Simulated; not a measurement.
# BTeOF at 2 levels of theory: results, times and hardware

BTeOF (SMILES [O]B(F)[Te]) has 4 atoms, and is taken here as neutral and with spin multiplicity 3, which need not be its ground state. A run at the CCSD(T)/def2-TZVPP level (143 basis functions) finished in 4.5 min, on 1 thread of an Intel Xeon at 2.5 GHz (Skylake/Cascade Lake). Every run below took under five minutes.

Neighbour distances: B–Te 2.27 Å, B–F 1.32 Å, B–O 1.27 Å. Single points, computed with an electronic-structure code. Settings: unrestricted; core potential. Each run used 1 thread of an Intel Xeon at 2.5 GHz (Skylake/Cascade Lake).
- PBE0 (def2-TZVPD, 176 functions; also forces): 31 s; energy −467.88673 hartree, dipole 3.12 D
- CCSD(T) (def2-TZVPP, 143 functions; 7 frozen orbitals): 4.5 min; energy −467.15879 hartree, correlation energy −1.01472 hartree

No cost ratio is given, since the runs differ in settings.

The CCSD(T)/def2-TZVPP run was launched with `dft run input.yaml --threads 1 --pin off --max-ram 2610MiB --events-out events.jsonl --progress --plain --runs-dir runs`.

Each time is the wall time of a single run on a host shared with other jobs, which makes it rough. The times of the program are those of a development build of December 2026. Unless noted, its times include a search for a lower state from other starts. Results belong to these settings; their convergence is not shown here.
